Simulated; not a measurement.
# What r²SCAN and CCSD(T) cost for AlSi2H2F2

AlSi2H2F2 has 7 atoms, and is taken here as neutral and with spin multiplicity 2. A run at the CCSD(T)/def2-SVP level (92 basis functions) took 21 s, on 2 threads of an Intel Xeon Platinum 8259CL (Cascade Lake).

Neighbour distances: Si–Si 2.23 Å, Al–Si 2.46 to 2.85 Å, Al–F 1.66 Å, Si–H 1.51 Å. Single points, computed with an electronic-structure code. Settings: unrestricted. Each run used 2 threads of an Intel Xeon Platinum 8259CL (Cascade Lake).
- PBE0 (def2-TZVPD, 227 functions; also forces): 29 s; energy −1021.95351 hartree, dipole 3.10 D
- MP2 (def2-TZVPP, 216 functions; 17 frozen orbitals): 32 s; energy −1020.79787 hartree, correlation energy −0.77893 hartree
- CCSD(T) (def2-SVP, 92 functions; 17 frozen orbitals): 21 s; energy −1020.12861 hartree, correlation energy −0.65832 hartree

No ratio to PBE0/def2-TZVPD is drawn for MP2/def2-TZVPP or CCSD(T)/def2-SVP, since the runs differ in settings. ⟨S²⟩ of the unrestricted determinant reaches 1.05, against 0.75 for a pure spin state.

Another geometry was used too. Neighbour distances: Si–Si 2.32 Å, Al–Si 2.45 Å, Al–F 1.67 Å, Si–H 1.52 Å. Single point, run with an electronic-structure code. Settings: def2-SVP (92 functions); unrestricted; no search from other starts. r²SCAN-D4 took 3.9 s on 2 threads of an Intel Xeon Platinum 8259CL (Cascade Lake). Result: energy −1021.78007 hartree.

The CCSD(T)/def2-SVP run was launched with `dft run input.yaml --threads 2 --pin off --max-ram 4350MiB --events-out events.jsonl --progress --plain --runs-dir runs`.

Times are wall-clock times, each measured once on a shared host, where other jobs can slow it. The times of the program are those of a development build of December 2026. Unless noted, its times include a search for a lower state from other starts. The results hold for the settings shown, and need not be converged.
